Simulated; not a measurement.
# Y5Ga2AlN8 at 2 levels of theory: results, times and hardware

The system is a crystal of composition Y5Ga2AlN8. A relaxation of cell and atoms at the r²SCAN level (16 atoms, 6×6×6 k mesh) took 15 min, on 2 threads of an Intel Xeon at 2.5 GHz (Skylake/Cascade Lake).

Starting cell: 16 atoms, space group I-4m2, edges of 7.023 Å, angles of 60°, 15.31 Å³ per atom. Relaxation of cell and atoms, run with an electronic-structure code. Settings: plane waves to 500 eV with PAW; a 6×6×6 k mesh; no spin polarisation. r²SCAN took 15 min on 2 threads of an Intel Xeon at 2.5 GHz (Skylake/Cascade Lake). Result: relaxed volume 15.39 Å³/atom, gap 0.79 eV.

Starting cell: 16 atoms, space group I-4m2, edges of 6.991 Å, angles of 60°, 15.10 Å³ per atom. Relaxation of cell and atoms, run with an electronic-structure code. Settings: plane waves to 420 eV with PAW; an 8×8×8 k mesh; no spin polarisation. PBEsol took 8.7 min on 2 threads of an Arm Neoverse V1. Result: relaxed volume 15.18 Å³/atom, gap 0.39 eV.

The r²SCAN run was launched with `dft run input.yaml --threads 2 --pin off --max-ram 5120MiB --backend cpu --events-out ev --progress --plain --runs-dir out`.

Each time is the wall time of a single run on a host shared with other jobs, which makes it rough. The times of the program are those of a development build of December 2026. Gaps are read on the k mesh, which can miss the band edges. The results hold for the settings shown, and need not be converged.
